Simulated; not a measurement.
# The cost of calculations on C2H3NS

C2H3NS (SMILES NC1=CS1) has 7 atoms, and is taken here as neutral and with spin multiplicity 1. A run at the CCSD(T)/def2-TZVPP level (177 basis functions) finished in 37 s, on 2 threads of an Arm Neoverse V1. Every run below took under a minute.

Neighbour distances include: C–S 1.79 to 1.87 Å, C–N 1.34 Å, C–C 1.28 Å, N–H 1.01 Å. Single points, computed with an electronic-structure code. Each run used 2 threads of an Arm Neoverse V1.

| Method | Basis | Energy (hartree) | Correlation energy (hartree) | HOMO–LUMO gap (eV) | Dipole (D) | Wall time | Notes |
| --- | --- | --- | --- | --- | --- | --- | --- |
| LDA | def2-TZVPP (177 functions) | −528.40815 | – | 2.90 | – | 1.1 s |  |
| BLYP-D4 | def2-TZVPP (177 functions) | −530.89816 | – | 2.89 | – | 1.9 s |  |
| B97M-V | def2-TZVPP (177 functions) | −530.82242 | – | 3.39 | – | 7.0 s |  |
| r²SCAN-D4 | def2-TZVPP (177 functions) | −530.82853 | – | 3.34 | 3.57 | 4.5 s | also forces |
| BHLYP-D4 | def2-TZVPP (177 functions) | −530.84817 | – | 7.04 | – | 2.4 s |  |
| HSE06-D4 | def2-TZVPP (177 functions) | −530.62710 | – | 4.27 | – | 2.5 s |  |
| PBE0-D4 | def2-TZVPP (177 functions) | −530.64180 | – | 5.05 | – | 2.4 s |  |
| B2PLYP | def2-TZVPP (177 functions) | −530.69265 | – | – | – | 4.3 s | 8 frozen orbitals |
| MP2 | def2-QZVPP (331 functions) | −530.18607 | −0.74543 | – | – | 14 s | 8 frozen orbitals |
| RPA@PBE | def2-TZVPP (177 functions) | −530.48741 | −1.10533 | – | – | 4.0 s | 8 frozen orbitals |
| CCSD(T) | def2-TZVPP (177 functions) | −530.17690 | −0.75391 | – | – | 37 s | 8 frozen orbitals |

With matching settings and hardware, B2PLYP/def2-TZVPP took about 3.9 times as long as LDA/def2-TZVPP, RPA@PBE/def2-TZVPP about 3.6 times and CCSD(T)/def2-TZVPP about 34 times. No ratio to LDA/def2-TZVPP is drawn for r²SCAN-D4/def2-TZVPP or MP2/def2-QZVPP, since the runs differ in settings.

The CCSD(T)/def2-TZVPP run was launched with `dft run in.yaml --threads 2 --pin off --events-out ev --progress --plain --max-ram 4352MiB`.

Each time is the wall time of a single run on a host shared with other jobs, which makes it rough. The times of the program are those of a development build of December 2026. Unless noted, its times include a search for a lower state from other starts. Results belong to these settings; their convergence is not shown here.
